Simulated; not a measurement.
# How long does RPA@PBE take for Li4Te2?

Li4Te2 has 6 atoms, and is taken here as neutral and with spin multiplicity 3, which need not be its ground state. A run at the RPA@PBE/def2-TZVP level (156 basis functions) finished in 7.5 s, on 4 threads of an Arm Neoverse V1, building on an earlier run. Every run below took under a minute.

Neighbour distances: Li–Te 2.73 Å, Li–Li 2.74 to 3.19 Å. Single points, computed with an electronic-structure code. Settings: def2-TZVP (156 functions); unrestricted; no search from other starts; core potential; started from an earlier run. Each one ran with 4 threads of an Arm Neoverse V1.

| Method | Energy (hartree) | Correlation energy (hartree) | Wall time | Notes |
| --- | --- | --- | --- | --- |
| BLYP-D4 | −566.19981 | – | 4.0 s |  |
| PBE-D4 | −566.21342 | – | 3.1 s |  |
| r²SCAN-D4 | −566.51006 | – | 9.5 s |  |
| HF | −563.98821 | – | 11 s |  |
| B3LYP-D4 | −566.52205 | – | 5.5 s |  |
| HSE06-D4 | −566.26036 | – | 5.5 s |  |
| PBE0-D4 | −566.26624 | – | 5.5 s |  |
| MP2 | −565.07159 | −1.08335 | 7.0 s | 8 frozen orbitals |
| RPA@PBE | −565.44625 | −1.49318 | 7.5 s | 8 frozen orbitals |

No ratio to PBE-D4 is drawn for the higher levels, because of a start from an earlier run.

The RPA@PBE run was launched with `dft run in.yaml --threads 4 --pin off --events-out ev --progress --plain --max-ram 3916MiB`.

Each time is the wall time of a single run on a shared host, where other jobs can slow it. The times of the program are those of a development build of December 2026. Results belong to these settings; their convergence is not shown here.
